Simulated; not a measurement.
# How long does CCSD(T) take for BP?

BP has 2 atoms, and is taken here as neutral and with spin multiplicity 3, which need not be its ground state. A run at the CCSD(T)/def2-QZVPP level (127 basis functions) finished in 9.5 s, on 4 threads of an Arm Neoverse V2. Every run below took under a minute.

Neighbour distances: B–P 1.74 Å. The geometry need not be a minimum. Single points, run with an electronic-structure code.

| Method | Basis | Energy (hartree) | Correlation energy (hartree) | Wall time | Hardware | Notes |
| --- | --- | --- | --- | --- | --- | --- |
| LDA | 6-31G (22 functions) | −364.44158 | – | 0.51 s | 1 thread, Arm Neoverse V2 | unrestricted |
| PBE | 6-31G (22 functions) | −365.80000 | – | 0.52 s | 1 thread, Arm Neoverse V2 | unrestricted |
| r²SCAN | 6-31G (22 functions) | −365.95671 | – | 1.4 s | 1 thread, Arm Neoverse V2 | unrestricted |
| HF | 6-31G (22 functions) | −365.24247 | – | 0.33 s | 1 thread, Arm Neoverse V2 | unrestricted |
| B3LYP | 6-31G (22 functions) | −366.01585 | – | 0.66 s | 1 thread, Arm Neoverse V2 | unrestricted |
| HSE06 | 6-31G (22 functions) | −365.82098 | – | 0.82 s | 1 thread, Arm Neoverse V2 | unrestricted |
| PBE0 | 6-31G (22 functions) | −365.82925 | – | 0.48 s | 1 thread, Arm Neoverse V2 | unrestricted |
| B2PLYP | 6-31G (22 functions) | −365.81250 | – | 0.63 s | 1 thread, Arm Neoverse V2 | 6 frozen orbitals; unrestricted |
| MP2 | aug-cc-pVDZ (50 functions) | −365.44963 | −0.15393 | 0.87 s | 1 thread, Intel Xeon at 2.8 GHz | 6 frozen orbitals; restricted open-shell; density fitting |
| RPA@PBE | 6-31G (22 functions) | −365.39803 | −0.17084 | 0.76 s | 1 thread, Arm Neoverse V2 | 6 frozen orbitals; unrestricted |
| SC-NEVPT2(4,4) | 6-31G (22 functions) | −365.32593 | – | 0.42 s | 1 thread, Intel Xeon at 2.8 GHz | frozen core; restricted open-shell |
| CCSD(T) | 6-31G (22 functions) | −365.34660 | −0.10413 | 1.2 s | 1 thread, Arm Neoverse V2 | 6 frozen orbitals; unrestricted |
| CCSD(T) | def2-QZVPP (127 functions) | −365.54864 | −0.22828 | 9.5 s | 4 threads, Arm Neoverse V2 | 6 frozen orbitals; unrestricted |
| CCSDT | cc-pVDZ (32 functions) | −365.47903 | −0.18566 | 4.3 s | 1 thread, Arm Neoverse V2 | 6 frozen orbitals; restricted open-shell |
| CCSDT(Q) | 6-31G (22 functions) | −365.34866 | −0.10618 | 3.4 s | 1 thread, Arm Neoverse V2 | 6 frozen orbitals; unrestricted |
| CCSDTQ | 6-31G (22 functions) | −365.34853 | −0.10606 | 20 s | 1 thread, Arm Neoverse V2 | 6 frozen orbitals; unrestricted |
| full CI | 6-31G (22 functions) | −365.34855 | – | 6.0 s | 1 thread, Arm Neoverse V2 | 6 frozen orbitals; restricted open-shell |

No ratio to PBE/6-31G is drawn for the higher levels, because of different hardware or settings or searches for a lower state. ⟨S²⟩ of the unrestricted determinant reaches 2.20, against 2.00 for a pure spin state. CCSDTQ/6-31G lies 1.93 millihartree below CCSD(T)/6-31G. The T1 diagnostic reaches 0.059, so coupled cluster is less dependable here than usual.

The CCSD(T)/def2-QZVPP run was launched with `dft run in.yaml --threads 4 --pin off --events-out ev --progress --plain --max-ram 9574MiB`.

Times are wall-clock times, each measured once on a shared host, where other jobs can slow it. The program was a development build of December 2026, and later builds may differ in speed. Unless noted, its times include a search for a lower state from other starts. Results belong to these settings; their convergence is not shown here.
